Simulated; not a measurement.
# C3H11NSn at 3 levels of theory: results, times and hardware

C3H11NSn has 16 atoms, and is taken here as neutral and with spin multiplicity 3, which need not be its ground state. A run at the PBE0-D4/def2-TZVP level (240 basis functions) took 8.5 s, on 4 threads of an Arm Neoverse V2. Every run below took under a minute.

Neighbour distances: Sn–N 2.06 Å, Sn–C 2.15 to 2.16 Å, N–H 1.02 Å, C–H 1.10 Å. Single points, computed with an electronic-structure code. Settings: def2-TZVP (240 functions); unrestricted; no search from other starts; core potential. Hardware for each run: 4 threads of an Arm Neoverse V2.

| Method | Energy (hartree) | Wall time | Notes |
| --- | --- | --- | --- |
| PBE-D4 | −389.64931 | 4.9 s | started from an earlier run |
| r²SCAN-D4 | −389.85837 | 11 s | started from an earlier run |
| PBE0-D4 | −389.67791 | 8.5 s |  |

No ratio to PBE-D4 is drawn for r²SCAN-D4 or PBE0-D4, because of different settings or a start from an earlier run.

The PBE0-D4 run was launched with `dft run in.yaml --threads 4 --pin off --events-out ev --progress --plain --max-ram 8704MiB`.

Each time is the wall time of a single run on a host shared with other jobs, which makes it rough. The times of the program are those of a development build of December 2026. The results hold for the settings shown, and need not be converged.
